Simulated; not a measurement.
# Cs2CuSbCl6 at 4 levels of theory: results, times and hardware

The system is a crystal of composition Cs2CuSbCl6. A run at the HSE06 level (10 atoms, 4×4×4 k mesh) needed 3.2 min, on 8 threads of an Arm Neoverse V2. Every run below took under five minutes.

Cell: 10 atoms, space group Fm-3m, edges of 7.354 Å, angles of 60°, 28.12 Å³ per atom. Single points with forces, stress and bands on a path, computed with an electronic-structure code. Settings: a 4×4×4 k mesh; no spin polarisation. Each run used 8 threads of an Arm Neoverse V2.

| Method | Basis | Gap (eV) | Pressure (GPa) | Largest force (eV/Å) | Wall time | Notes |
| --- | --- | --- | --- | --- | --- | --- |
| PBE | PAW, 420 eV | 0.65 | 1.1 | 0.023 | 5.5 s |  |
| r²SCAN | PAW, 500 eV | 0.86 | 0.0 | 0.000 | 6.1 s | also fields on a grid |
| HSE06 | PAW, 420 eV | 1.71 | 0.5 | 0.289 | 3.2 min |  |
| PBE0 | PAW, 420 eV | 2.36 | 0.4 | 0.301 | 3.1 min | also fields on a grid |

No ratio to PBE is drawn for r²SCAN, HSE06 or PBE0, since the runs differ in settings. From PBE to HSE06 the gap goes from 0.65 to 1.71 eV.

Starting cell: 10 atoms, space group Fm-3m, edges of 7.441 Å, angles of 60°, 29.14 Å³ per atom. Relaxation of cell and atoms, run with an electronic-structure code. Settings: plane waves to 500 eV with PAW; a 4×4×4 k mesh; no spin polarisation. r²SCAN took 17 s on 8 threads of an Arm Neoverse V2. Result: relaxed volume 28.12 Å³/atom, gap 0.86 eV.

The HSE06 run was launched with `dft run input.yaml --threads 8 --pin off --max-ram 11059MiB --backend cpu --events-out ev --progress --plain --runs-dir out`.

Times are wall-clock times, each measured once on a host shared with other jobs, which makes it rough. The program was a development build of December 2026, and later builds may differ in speed. Gaps are read on the k mesh, which can miss the band edges. The results hold for the settings shown, and need not be converged.
